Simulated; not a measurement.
# HfMoTe2S2: results and run times by method

The system is an interface cell of composition HfMoTe2S2. A run at the HSE06 level (6 atoms, 6×6×1 k mesh) took 2.2 min, on 2 threads of an Intel Xeon Platinum 8259CL (Cascade Lake).

Cell: 6 atoms, edges of 3.523, 3.523 and 24.700 Å, angles of 90°, 90° and 120°. Single points with fields on a grid, run with an electronic-structure code. Settings: plane waves to 420 eV with PAW (an earlier set); no spin polarisation. Each one ran with 2 threads of an Intel Xeon Platinum 8259CL (Cascade Lake).
- PBEsol (12×12×1 mesh; also forces): 23 s; no gap, largest force 0.068 eV/Å
- HSE06 (6×6×1 mesh): 2.2 min; gap 0.21 eV

No cost ratio is given, since the runs differ in settings.

The HSE06 run was launched with `dft run input.yaml --threads 2 --pin off --max-ram 5120MiB --backend cpu --events-out ev --progress --plain --runs-dir out`.

Times are wall-clock times, each measured once on a host shared with other jobs, which makes it rough. The times of the program are those of a development build of December 2026. Gaps lie between the cell's highest filled and lowest empty level on the k mesh. The results hold for the settings shown, and need not be converged.
